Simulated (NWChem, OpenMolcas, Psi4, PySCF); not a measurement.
What PBE and CCSD(T) cost for CH2BrI

CH2BrI (SMILES BrCI) has 5 atoms, and is taken here as neutral and with spin multiplicity 1. A run at the CCSD(T)/def2-SVP level (82 basis functions) finished in 23 s in Psi4, on 1 thread of an Intel Xeon 6975P-C (Granite Rapids).

Neighbour distances: C–I 2.13 Å, C–Br 1.92 Å, C–H 1.08 Å. Single points, run with Psi4 1.11. Settings: def2-SVP (82 functions); core potential.

Method   Energy (hartree)  Correlation energy (hartree)  HOMO–LUMO gap (eV)  Dipole (D)  Wall time  Hardware                                               Notes
PBE      −2910.35910       –                             4.07                1.24        11 s       1 thread, Intel Xeon 6975P-C (Granite Rapids)          also forces
r²SCAN   −2910.89383       –                             4.50                1.35        24 s       1 thread, Intel Xeon Platinum 8488C (Sapphire Rapids)  also forces
HF       −2907.73879       –                             12.26               1.49        7.2 s      1 thread, Intel Xeon Platinum 8488C (Sapphire Rapids)  also forces
B3LYP    −2910.93323       –                             5.66                1.27        14 s       1 thread, Intel Xeon Platinum 8488C (Sapphire Rapids)  also forces
HSE06    −2910.46228       –                             5.35                1.31        24 s       1 thread, AMD EPYC 9R45 (Zen 5)                        also forces
PBE0     −2910.47949       –                             6.14                1.32        15 s       1 thread, Intel Xeon Platinum 8488C (Sapphire Rapids)  also forces
B2PLYP   −2910.08247       –                             –                   –           12 s       1 thread, Intel Xeon Platinum 8375C (Ice Lake)         14 frozen orbitals; density fitting for correlation
MP2      −2908.23399       −0.49521                      –                   –           5.1 s      1 thread, Intel Xeon Platinum 8488C (Sapphire Rapids)  14 frozen orbitals
MP3      −2908.24707       −0.50828                      –                   –           7.8 s      1 thread, Intel Xeon Platinum 8375C (Ice Lake)         14 frozen orbitals
CCSD     −2908.25332       −0.51454                      –                   –           22 s       1 thread, Intel Xeon Platinum 8488C (Sapphire Rapids)  14 frozen orbitals
CCSD(T)  −2908.26698       −0.52819                      –                   –           23 s       1 thread, Intel Xeon 6975P-C (Granite Rapids)          14 frozen orbitals

On like hardware and at like settings, CCSD took about 4.3 times as long as MP2. No ratio to MP2 is drawn for MP3 or CCSD(T), since the runs differ in hardware. MP2 gives 94 % of the correlation energy of CCSD(T).

The geometry is the same as above. Single points, run with PySCF 2.14.0.

Method   Basis                     Energy (hartree)  Correlation energy (hartree)  HOMO–LUMO gap (eV)  Dipole (D)  Notes
PBE      def2-SVP (82 functions)   −2910.35910       –                             4.07                1.24        core potential
r²SCAN   def2-SVP (82 functions)   −2910.89410       –                             4.50                1.35        core potential
HF       def2-SVP (82 functions)   −2907.73879       –                             12.26               1.49        core potential; also forces
PBE0     def2-SVP (82 functions)   −2910.47949       –                             6.14                1.32        core potential
B2PLYP   def2-SVP (82 functions)   −2910.08247       –                             –                   –           14 frozen orbitals; core potential
MP2      6-311G** (136 functions)  −9528.84985       −0.63589                      –                   –           28 frozen orbitals; also forces
CCSD(T)  def2-SVP (82 functions)   −2908.26698       −0.52819                      –                   –           14 frozen orbitals; core potential

The geometry is the same as above. Single points, run with NWChem 7.3.0. Settings: def2-SVP (82 functions); core potential.

Method   Energy (hartree)  Correlation energy (hartree)  HOMO–LUMO gap (eV)  Dipole (D)  Notes
PBE      −2910.35910       –                             4.07                1.24        also forces
r²SCAN   −2910.89409       –                             –                   1.35        also forces
HF       −2907.73879       –                             12.26               1.49        also forces
PBE0     −2910.47949       –                             6.14                1.32        also forces
B2PLYP   −2910.08247       –                             –                   –           14 frozen orbitals
MP2      −2908.23399       −0.49521                      –                   –           14 frozen orbitals; also forces
MP3      −2908.24707       −0.50828                      –                   –           14 frozen orbitals
CCSD(T)  −2908.26698       −0.52819                      –                   –           14 frozen orbitals

MP2 gives 94 % of the correlation energy of CCSD(T).

The geometry is the same as above. Single points, run with OpenMolcas 26.06. Settings: def2-SVP (82 functions); core potential. Each one ran with 1 thread of an Intel Xeon 6975P-C (Granite Rapids).

Method   Energy (hartree)  Correlation energy (hartree)  HOMO–LUMO gap (eV)  Dipole (D)  Notes
PBE      −2910.35909       –                             4.07                1.24        also forces
r²SCAN   −2910.89411       –                             4.50                1.35        also forces
HF       −2907.73879       –                             12.26               1.49        also forces
B3LYP    −2910.93322       –                             5.66                1.27        also forces
B2PLYP   −2910.08247       –                             –                   –           14 frozen orbitals
MP2      −2908.23399       −0.49521                      –                   –           14 frozen orbitals
CCSD(T)  −2908.26698       −0.52819                      –                   –           14 frozen orbitals

MP2 gives 94 % of the correlation energy of CCSD(T).

The CCSD(T)/def2-SVP (Psi4) run was launched with:
    psi4 --qcschema job.json -n 1 --memory 1600MB

Times are wall-clock times, each measured once on a shared host, where other jobs can slow it. Results belong to these settings; their convergence is not shown here.
